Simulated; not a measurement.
# Timings for SiH2SO2: PBE, CCSD(T) and more

SiH2SO2 has 6 atoms, and is taken here as neutral and with spin multiplicity 1. A run at the CCSD(T)/def2-TZVPP level (174 basis functions) needed 40 s, on 2 threads of an Arm Neoverse V2. Every run below took under a minute.

Neighbour distances include: Si–S 2.46 Å, S–O 1.66 Å, Si–O 1.65 to 1.72 Å, S–H 1.35 Å. Single points, run with an electronic-structure code. Settings: def2-TZVPP (174 functions). Hardware for each run: 2 threads of an Arm Neoverse V2.
- PBE-D4: 1.6 s; energy −838.99076 hartree
- r²SCAN-D4: 4.0 s; energy −839.32880 hartree
- B3LYP-D4: 2.5 s; energy −839.50017 hartree
- PBE0-D4: 2.5 s; energy −839.03743 hartree, HOMO–LUMO gap 5.90 eV
- ωB97M-V: 8.0 s; energy −839.38005 hartree
- CCSD(T) (12 frozen orbitals): 40 s; energy −838.28122 hartree, correlation energy −0.81652 hartree

At the same numerical settings on the same kind of machine, r²SCAN-D4 took about 2.6 times as long as PBE-D4, ωB97M-V about 5.2 times and CCSD(T) about 26 times.

The CCSD(T) run was launched with `dft run in.yaml --threads 2 --pin off --events-out ev --progress --plain --max-ram 4352MiB`.

Times are wall-clock times, each measured once on a shared host, where other jobs can slow it. The program was a development build of December 2026, and later builds may differ in speed. Unless noted, its times include a search for a lower state from other starts. The results hold for the settings shown, and need not be converged.
